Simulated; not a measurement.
# AlSnGeH5F at 2 levels of theory: results, times and hardware

AlSnGeH5F has 9 atoms, and is taken here with a charge of +1 and with spin multiplicity 1. A run at the r²SCAN-D4/def2-SVP level (115 basis functions) took 3.3 s, on 2 threads of an Arm Neoverse V2. Every run below took under ten seconds.

Neighbour distances include: Al–Sn 2.94 Å, Al–Ge 2.81 Å, Al–F 1.71 Å, Sn–H 2.01 Å. Single points, computed with an electronic-structure code. Hardware for each run: 2 threads of an Arm Neoverse V2.

| Method | Basis | Energy (hartree) | HOMO–LUMO gap (eV) | Wall time | Notes |
| --- | --- | --- | --- | --- | --- |
| r²SCAN-D4 | def2-SVP (115 functions) | −2635.85952 | 1.86 | 3.3 s | no search from other starts; core potential |
| HF | STO-3G (64 functions) | −8354.66643 | – | 0.84 s |  |

No cost ratio is given, since the runs differ in settings.

The r²SCAN-D4/def2-SVP run was launched with `dft run input.yaml --threads 2 --pin off --max-ram 4350MiB --events-out events.jsonl --progress --plain --runs-dir runs`.

Times are wall-clock times, each measured once on a shared host, where other jobs can slow it. The program was a development build of December 2026, and later builds may differ in speed. Unless noted, its times include a search for a lower state from other starts. Results belong to these settings; their convergence is not shown here.
